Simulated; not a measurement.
# Ti3Te: results and run times by method

The system is a crystal of composition Ti3Te. A relaxation of cell and atoms at the r²SCAN level (8 atoms, 6×6×4 k mesh) took 3.9 min, on 2 threads of an Arm Neoverse V2. Every run below took under five minutes.

Starting cell: 8 atoms, space group P6_322, edges of 5.827, 5.827 and 5.357 Å, angles of 90°, 90° and 120°, 19.69 Å³ per atom. Relaxation of cell and atoms, run with an electronic-structure code. Settings: plane waves to 500 eV with PAW; a 6×6×4 k mesh; no spin polarisation. r²SCAN took 3.9 min on 2 threads of an Arm Neoverse V2. Result: relaxed volume 21.50 Å³/atom, no gap.

Starting cell: 8 atoms, space group P6_322, edges of 6.803, 6.803 and 4.116 Å, angles of 90°, 90° and 120°, 20.62 Å³ per atom. Relaxation of cell and atoms, computed with an electronic-structure code. Settings: plane waves to 420 eV with PAW; a 6×6×10 k mesh; no spin polarisation. PBEsol took 2.6 min on 2 threads of an Intel Xeon Platinum 8259CL (Cascade Lake). Result: relaxed volume 20.73 Å³/atom, no gap.

The r²SCAN run was launched with `dft run input.yaml --threads 2 --pin off --max-ram 5120MiB --backend cpu --events-out ev --progress --plain --runs-dir out`.

Times are wall-clock times, each measured once on a shared host, where other jobs can slow it. The times of the program are those of a development build of December 2026. The results hold for the settings shown, and need not be converged.
